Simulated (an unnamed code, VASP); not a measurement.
# Timings for Li2ZrO2: PBE and r²SCAN

The system is a crystal of composition Li2ZrO2. A relaxation of cell and atoms at the r²SCAN level (5 atoms, 12×12×6 k mesh) needed 50 s in the unnamed code, on 1 thread of an Arm Neoverse V1.

Starting cell: 5 atoms, space group P-3m1, edges of 3.048, 3.048 and 5.867 Å, angles of 90°, 90° and 120°, 9.44 Å³ per atom. Relaxation of cell and atoms, run with the unnamed code. Settings: plane waves to 500 eV with PAW; a 12×12×6 k mesh; no spin polarisation. r²SCAN took 50 s on 1 thread of an Arm Neoverse V1. Result: relaxed volume 9.45 Å³/atom, no gap.

Starting cell: 5 atoms, space group P-3m1, edges of 3.074, 3.074 and 5.922 Å, angles of 90°, 90° and 120°, 9.69 Å³ per atom. Relaxation of cell and atoms, computed with VASP 6.6.1. Settings: plane waves to 600 eV with PAW (Li_sv, O, Zr_sv); a 12×12×6 k mesh; no spin polarisation; PBE. Result: relaxed volume 9.69 Å³/atom, no gap.

The r²SCAN run was launched with `dft run input.yaml --threads 1 --pin off --max-ram 2560MiB --backend cpu --events-out ev --progress --plain --runs-dir out`.

Times are wall-clock times, each measured once on a host shared with other jobs, which makes it rough. The unnamed code was a development build of December 2026, and later builds may differ in speed. Results belong to these settings; their convergence is not shown here.
